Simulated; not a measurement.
# What r²SCAN and B3LYP cost for Si2NH9O

Si2NH9O has 13 atoms, and is taken here as neutral and with spin multiplicity 1. A geometry optimisation at the B3LYP-D4/6-31G* level (86 basis functions) needed 69 s, on 2 threads of an Arm Neoverse V2. Every run below took under five minutes.

Neighbour distances at the start include: Si–O 1.67 Å, Si–N 1.73 Å, Si–H 1.48 to 1.49 Å, O–H 0.99 Å. No bond of normal length joins SiNH5 and SiH4O, which come within 1.86 Å. Geometry optimisation, computed with an electronic-structure code. Settings: 6-31G* (86 functions). B3LYP-D4 took 69 s on 2 threads of an Arm Neoverse V2. Result: energy −714.42344 hartree, dipole 1.77 D.

Neighbour distances at the start include: Si–O 1.68 Å, Si–N 1.74 Å, Si–H 1.49 to 1.51 Å, O–H 0.96 Å. No bond of normal length joins SiH4O and SiNH5, which come within 2.21 Å. Geometry optimisation, computed with an electronic-structure code. Settings: def2-SVP (109 functions). r²SCAN took 20 s on 4 threads of an Arm Neoverse V2. Result: energy −713.99583 hartree, dipole 1.54 D.

The B3LYP-D4/6-31G* run was launched with `dft run input.yaml --threads 2 --pin off --max-ram 3072MiB --backend cpu --events-out ev --progress --plain --runs-dir out`.

Times are wall-clock times, each measured once on a shared host, where other jobs can slow it. The program was a development build of December 2026, and later builds may differ in speed. Unless noted, its times include a search for a lower state from other starts. Results belong to these settings; their convergence is not shown here.
